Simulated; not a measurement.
Timings for SeCl2: PBE, CCSD(T) and more

SeCl2 has 3 atoms, and is taken here with a charge of −1 and with spin multiplicity 2. A run at the CCSD(T)/def2-TZVPD level (149 basis functions) needed 26 s, on 4 threads of an Arm Neoverse V2, building on an earlier run. Every run below took under a minute.

Neighbour distances: Se–Cl 2.15 Å. Single points, run with an electronic-structure code. Settings: unrestricted. Each one ran with 4 threads of an Arm Neoverse V2.

Method     Basis                       Energy (hartree)  Correlation energy (hartree)  Wall time  Notes
PBE-D4     def2-TZVPD (149 functions)  −3321.29770       –                             2.2 s      no search from other starts; started from an earlier run
r²SCAN-D4  def2-TZVPD (149 functions)  −3321.94856       –                             6.0 s      no search from other starts; started from an earlier run
PBE0-D4    def2-TZVPD (149 functions)  −3321.43722       –                             15 s
ωB97M-V    def2-mTZVP (80 functions)   −3321.80596       –                             10 s       also forces
CCSD(T)    def2-TZVPD (149 functions)  −3319.59346       −0.72583                      26 s       19 frozen orbitals; no search from other starts; started from an earlier run

No ratio to PBE-D4/def2-TZVPD is drawn for the higher levels, because of different settings or a start from an earlier run. The highest filled level lies above zero in at least one run, where the extra charge is then held only by the finite basis.

The CCSD(T)/def2-TZVPD run was launched with:
    dft run in.yaml --threads 4 --pin off --events-out ev --progress --plain --max-ram 3916MiB

Times are wall-clock times, each measured once on a shared host, where other jobs can slow it. The times of the program are those of a development build of December 2026. Unless noted, its times include a search for a lower state from other starts. The results hold for the settings shown, and need not be converged.
